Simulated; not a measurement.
# SnSi2H8O2 at 2 levels of theory: results, times and hardware

SnSi2H8O2 (SMILES O[SiH2][O][SnH2][SiH3]) has 13 atoms, and is taken here as neutral and with spin multiplicity 1. A run at the r²SCAN-D4/def2-SVP level (130 basis functions) needed 3.3 s, on 2 threads of an Arm Neoverse V2. Every run below took under ten seconds.

Neighbour distances include: Sn–Si 2.54 Å, Sn–O 2.00 Å, Si–O 1.60 to 1.63 Å, Sn–H 1.71 to 1.72 Å. Single points, run with an electronic-structure code. Each run used 2 threads of an Arm Neoverse V2.

| Method | Basis | Energy (hartree) | HOMO–LUMO gap (eV) | Wall time | Notes |
| --- | --- | --- | --- | --- | --- |
| r²SCAN-D4 | def2-SVP (130 functions) | −948.25663 | 5.07 | 3.3 s | no search from other starts; core potential |
| HF | STO-3G (63 functions) | −6686.90159 | – | 0.66 s |  |

No cost ratio is given, since the runs differ in settings.

The r²SCAN-D4/def2-SVP run was launched with `dft run input.yaml --threads 2 --pin off --max-ram 6090MiB --events-out events.jsonl --progress --plain --runs-dir runs`.

Times are wall-clock times, each measured once on a shared host, where other jobs can slow it. The program was a development build of December 2026, and later builds may differ in speed. Unless noted, its times include a search for a lower state from other starts. Results belong to these settings; their convergence is not shown here.
